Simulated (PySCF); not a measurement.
# The cost of calculations on C6H5N

C6H5N (SMILES C#CC#CC=NC) has 12 atoms, and is taken here as neutral and with spin multiplicity 1. An NMR calculation at the PBE0/ANO-RCC-VDZP level (123 basis functions) took 21 s in PySCF, on 1 thread of an Intel Xeon at 2.6 GHz. Every run below took under a minute.

Neighbour distances: C–N 1.26 to 1.43 Å, C–C 1.21 to 1.41 Å, C–H 1.05 to 1.10 Å. NMR calculations, computed with PySCF 2.14.0 (with in-house routines). Settings: density fitting. Each run used 1 thread of an Intel Xeon at 2.6 GHz.
- PBE0 (ANO-RCC-VDZP, 123 functions): 21 s; mean C shielding 111.9 ppm, mean H shielding 27.21 ppm, HOMO–LUMO gap 5.44 eV
- ωB97X-D (pcseg-1, 123 functions; also field gradients): 13 s; mean C shielding 115.8 ppm, mean H shielding 27.60 ppm, HOMO–LUMO gap 8.85 eV

No ratio is drawn from the two times, since the runs differ in settings.

Times are wall-clock times, each measured once on a shared host, where other jobs can slow it. Results belong to these settings; their convergence is not shown here.
